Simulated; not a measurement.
# How long does CCSD(T) take for CH5Cl2GaO?

CH5Cl2GaO (SMILES C[OH+][GaH-]([Cl])[Cl]) has 10 atoms, and is taken here as neutral and with spin multiplicity 1. A run at the CCSD(T)/def2-SVP level (121 basis functions) took 20 s, on 2 threads of an Arm Neoverse V1. Every run below took under a minute.

Neighbour distances include: Ga–Cl 2.17 to 2.19 Å, Ga–O 2.08 Å, C–O 1.43 Å, Ga–H 1.55 Å. Single points, run with an electronic-structure code. Hardware for each run: 2 threads of an Arm Neoverse V1.

| Method | Basis | Energy (hartree) | Correlation energy (hartree) | Wall time | Notes |
| --- | --- | --- | --- | --- | --- |
| MP2 | def2-TZVPP (264 functions) | −2959.12973 | −1.03157 | 9.6 s | 21 frozen orbitals |
| CCSD(T) | def2-SVP (121 functions) | −2958.27708 | −0.87683 | 20 s | 21 frozen orbitals |

No cost ratio is given, since the runs differ in settings.

Another geometry was used too. Neighbour distances include: Ga–Cl 2.09 to 2.10 Å, Ga–O 2.21 Å, C–O 1.43 Å, Ga–H 1.54 Å. Single point, run with an electronic-structure code. Settings: def2-SVP (121 functions); no search from other starts. r²SCAN-D4 took 2.8 s on 2 threads of an Arm Neoverse V1. Result: energy −2960.95935 hartree, HOMO–LUMO gap 6.90 eV.

The CCSD(T)/def2-SVP run was launched with `dft run input.yaml --threads 2 --pin off --max-ram 5220MiB --events-out events.jsonl --progress --plain --runs-dir runs`.

Each time is the wall time of a single run on a host shared with other jobs, which makes it rough. The program was a development build of December 2026, and later builds may differ in speed. Unless noted, its times include a search for a lower state from other starts. Results belong to these settings; their convergence is not shown here.
